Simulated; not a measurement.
# How long does CCSD(T) take for Al2H4Br2?

Al2H4Br2 has 8 atoms, and is taken here as neutral and with spin multiplicity 1. A run at the CCSD(T)/def2-SVP level (120 basis functions) took 8.7 s, on 2 threads of an Intel Xeon 6975P-C (Granite Rapids).

Neighbour distances: Al–Br 2.26 to 2.48 Å, Al–Al 2.87 Å, Al–H 1.57 to 1.73 Å. Single points, run with an electronic-structure code. Each one ran with 2 threads of an Intel Xeon 6975P-C (Granite Rapids).

| Method | Basis | Energy (hartree) | Correlation energy (hartree) | Wall time | Notes |
| --- | --- | --- | --- | --- | --- |
| MP2 | def2-TZVPP (236 functions) | −5631.89283 | −0.72913 | 5.1 s | 28 frozen orbitals |
| CCSD(T) | def2-SVP (120 functions) | −5631.01419 | −0.65274 | 8.7 s | 28 frozen orbitals |

No ratio is drawn from the two times, since the runs differ in settings.

Another geometry was used too. Neighbour distances: Al–Br 2.23 to 2.44 Å, Al–Al 2.69 Å, Al–H 1.54 to 1.90 Å. Single point, run with an electronic-structure code. Settings: def2-SVP (120 functions); no search from other starts. r²SCAN-D4 took 1.2 s on 2 threads of an Intel Xeon 6975P-C (Granite Rapids). Result: energy −5634.85229 hartree, HOMO–LUMO gap 5.75 eV.

The CCSD(T)/def2-SVP run was launched with `dft run input.yaml --threads 2 --pin off --max-ram 5220MiB --events-out events.jsonl --progress --plain --runs-dir runs`.

Each time is the wall time of a single run on a shared host, where other jobs can slow it. The times of the program are those of a development build of December 2026. Unless noted, its times include a search for a lower state from other starts. Results belong to these settings; their convergence is not shown here.
